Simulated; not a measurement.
Timings for CH9GeNOSi: r²SCAN, CCSD(T) and more

CH9GeNOSi (SMILES C[O][GeH]([NH2])[SiH3]) has 14 atoms, and is taken here as neutral and with spin multiplicity 1. A run at the CCSD(T)/def2-SVP level (137 basis functions) took 33 s, on 2 threads of an Intel Xeon Platinum 8259CL (Cascade Lake). Every run below took under a minute.

Neighbour distances include: Ge–Si 2.39 Å, Ge–O 1.80 Å, Ge–N 1.83 Å, C–O 1.40 Å. Single points, run with an electronic-structure code. Each run used 2 threads of an Intel Xeon Platinum 8259CL (Cascade Lake).

Method   Basis                       Energy (hartree)  Correlation energy (hartree)  Wall time  Notes
MP2      def2-TZVPP (309 functions)  −2537.84541       −1.01843                      17 s       17 frozen orbitals
CCSD(T)  def2-SVP (137 functions)    −2537.16419       −0.91412                      33 s       17 frozen orbitals

No ratio is drawn from the two times, since the runs differ in settings.

Another geometry was used too. Neighbour distances include: Ge–Si 2.35 Å, Ge–O 1.80 Å, Ge–N 1.83 Å, C–O 1.40 Å. Single point, computed with an electronic-structure code. Settings: def2-SVP (137 functions); no search from other starts. r²SCAN-D4 took 4.5 s on 2 threads of an Intel Xeon Platinum 8259CL (Cascade Lake). Result: energy −2539.39308 hartree, HOMO–LUMO gap 5.27 eV.

The CCSD(T)/def2-SVP run was launched with:
    dft run input.yaml --threads 2 --pin off --max-ram 5220MiB --events-out events.jsonl --progress --plain --runs-dir runs

Each time is the wall time of a single run on a shared host, where other jobs can slow it. The program was a development build of December 2026, and later builds may differ in speed. Unless noted, its times include a search for a lower state from other starts. The results hold for the settings shown, and need not be converged.
